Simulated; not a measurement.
# YTiO3: results and run times by method

The system is a crystal of composition YTiO3. A relaxation of cell and atoms at the r²SCAN level (10 atoms, 12×12×4 k mesh) took 16 min, on 1 thread of an Arm Neoverse V1.

Starting cell: 10 atoms, space group P6_3/mmc, edges of 3.522, 3.522 and 12.111 Å, angles of 90°, 90° and 120°, 13.01 Å³ per atom. Relaxations of cell and atoms, run with an electronic-structure code. Settings: a 12×12×4 k mesh. Each one ran with 1 thread of an Arm Neoverse V1.
- PBE (plane waves to 420 eV with PAW; no spin polarisation): 3.3 min; relaxed volume 12.90 Å³/atom, no gap
- r²SCAN (plane waves to 500 eV with PAW; spin-polarised; also populations): 16 min; relaxed volume 12.68 Å³/atom, no gap, net moment 0.54 μB

No ratio is drawn from the two times, since the runs differ in settings.

The r²SCAN run was launched with `dft run input.yaml --threads 1 --pin off --max-ram 2560MiB --backend cpu --events-out ev --progress --plain --runs-dir out`.

Times are wall-clock times, each measured once on a shared host, where other jobs can slow it. The program was a development build of December 2026, and later builds may differ in speed. With spin, its times can include a search for a lower state. Some runs may not have reached the lowest state. The results hold for the settings shown, and need not be converged.
